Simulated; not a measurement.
What HF and r²SCAN cost for C5H11Ga

C5H11Ga has 17 atoms, and is taken here as neutral and with spin multiplicity 1. A run at the r²SCAN-D4/def2-SVP level (157 basis functions) took 2.9 s, on 4 threads of an Arm Neoverse V1. Every run below took under ten seconds.

Neighbour distances: C–C 1.52 to 1.54 Å, C–H 1.09 to 1.10 Å. No bond of normal length joins C5H10, Ga and H, which come within 1.96 Å. Single points, run with an electronic-structure code. Each run used 4 threads of an Arm Neoverse V1.

Method     Basis                     Energy (hartree)  Wall time  Notes
r²SCAN-D4  def2-SVP (157 functions)  −2121.39549       2.9 s      no search from other starts
HF         STO-3G (54 functions)     −2094.16293       2.5 s

No cost ratio is given, since the runs differ in settings.

The r²SCAN-D4/def2-SVP run was launched with:
    dft run input.yaml --threads 4 --pin off --max-ram 7830MiB --events-out events.jsonl --progress --plain --runs-dir runs

Times are wall-clock times, each measured once on a host shared with other jobs, which makes it rough. The times of the program are those of a development build of December 2026. Unless noted, its times include a search for a lower state from other starts. The results hold for the settings shown, and need not be converged.
